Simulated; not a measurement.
# CH3CuOS at 2 levels of theory: results, times and hardware

CH3CuOS has 7 atoms, and is taken here as neutral and with spin multiplicity 1. A run at the r²SCAN-D4/def2-SVP level (92 basis functions) finished in 1.1 s, on 2 threads of an Intel Xeon 6975P-C (Granite Rapids).

Neighbour distances include: Cu–C 1.87 Å, C–S 1.71 Å, C–O 1.16 Å, Cu–H 1.58 Å. Single points, run with an electronic-structure code. Each one ran with 2 threads of an Intel Xeon 6975P-C (Granite Rapids).

| Method | Basis | Energy (hartree) | HOMO–LUMO gap (eV) | Wall time | Notes |
| --- | --- | --- | --- | --- | --- |
| r²SCAN-D4 | def2-SVP (92 functions) | −2153.22222 | 2.41 | 1.1 s | no search from other starts |
| HF | STO-3G (40 functions) | −2126.37632 | – | 1.4 s |  |

No cost ratio is given, since the runs differ in settings.

The r²SCAN-D4/def2-SVP run was launched with `dft run input.yaml --threads 2 --pin off --max-ram 4350MiB --events-out events.jsonl --progress --plain --runs-dir runs`.

Times are wall-clock times, each measured once on a host shared with other jobs, which makes it rough. The program was a development build of December 2026, and later builds may differ in speed. Unless noted, its times include a search for a lower state from other starts. Results belong to these settings; their convergence is not shown here.
